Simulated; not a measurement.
CH6BNO: results and run times by method

CH6BNO (SMILES CNBO) has 10 atoms, and is taken here as neutral and with spin multiplicity 1. A run at the CCSD(T)/def2-TZVPP level (208 basis functions) needed 25 s, on 2 threads of an AMD EPYC 9B45 (Zen 5).

Neighbour distances include: C–N 1.44 Å, B–O 1.37 Å, B–N 1.40 Å, O–H 0.96 Å. Single points, run with an electronic-structure code. Each run used 2 threads of an AMD EPYC 9B45 (Zen 5).

Method      Basis                       Energy (hartree)  Correlation energy (hartree)  HOMO–LUMO gap (eV)  Dipole (D)  Wall time  Notes
LDA         def2-TZVPP (208 functions)  −195.04526        –                             6.06                –           0.55 s
BLYP-D4     def2-TZVPP (208 functions)  −196.65277        –                             5.97                –           0.90 s
B97M-V      def2-TZVPP (208 functions)  −196.68737        –                             6.79                –           3.2 s
r²SCAN-D4   def2-TZVPP (208 functions)  −196.59891        –                             6.81                0.54        1.7 s      also forces
HSE06-D4    def2-TZVPP (208 functions)  −196.47231        –                             7.60                –           1.1 s
PBE0-D4     def2-TZVPP (208 functions)  −196.48332        –                             8.36                –           1.1 s
r²SCAN0-D4  def2-TZVPP (208 functions)  −196.57765        –                             8.88                –           1.6 s
PBE-QIDH    def2-TZVPP (208 functions)  −196.45353        –                             –                   –           1.9 s      4 frozen orbitals
MP2         def2-QZVPP (408 functions)  −196.32311        −0.78313                      –                   –           7.5 s      4 frozen orbitals
RPA@PBE     def2-TZVPP (208 functions)  −196.67577        −1.18631                      –                   –           1.9 s      4 frozen orbitals
CCSD(T)     def2-TZVPP (208 functions)  −196.31895        −0.78871                      –                   –           25 s       4 frozen orbitals

On like hardware and at like settings, PBE-QIDH/def2-TZVPP took about 0.60 times as long as B97M-V/def2-TZVPP, RPA@PBE/def2-TZVPP about 0.62 times and CCSD(T)/def2-TZVPP about 7.8 times. A ratio under one can come from fewer iterations or a quieter host. No ratio to B97M-V/def2-TZVPP is drawn for MP2/def2-QZVPP, since the runs differ in settings.

The CCSD(T)/def2-TZVPP run was launched with:
    dft run in.yaml --threads 2 --pin off --events-out ev --progress --plain --max-ram 4352MiB

Each time is the wall time of a single run on a host shared with other jobs, which makes it rough. The program was a development build of December 2026, and later builds may differ in speed. Unless noted, its times include a search for a lower state from other starts. Results belong to these settings; their convergence is not shown here.
